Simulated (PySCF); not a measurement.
# Timings for TlBr2: r²SCAN, TPSSh and more

TlBr2 has 3 atoms, and is taken here with a charge of +1 and with spin multiplicity 1. A run at the TPSSh level (90 basis functions) needed 3.4 s in PySCF, on 2 threads of an Arm Neoverse V2, building on an earlier run. Every run below took under ten seconds.

Neighbour distances: Tl–Br 2.47 Å. Single points with forces, computed with PySCF 2.14.0. Settings: Tl def2-SVP with ECP60, Br def2-SVP (90 functions); density fitting; started from an earlier run. Each run used 2 threads of an Arm Neoverse V2.
- M06-L: 3.3 s; energy −5319.89538 hartree, HOMO–LUMO gap 2.68 eV
- r²SCAN: 3.1 s; energy −5320.03159 hartree, HOMO–LUMO gap 2.49 eV
- TPSSh: 3.4 s; energy −5319.75311 hartree, HOMO–LUMO gap 3.11 eV
- ωB97X: 4.4 s; energy −5320.05227 hartree, HOMO–LUMO gap 8.50 eV

No ratio to M06-L is drawn for TPSSh or ωB97X, because of a start from an earlier run.

The TPSSh run was launched with `OMP_NUM_THREADS=2 python run.py`.

Each time is the wall time of a single run on a shared host, where other jobs can slow it. The results hold for the settings shown, and need not be converged.
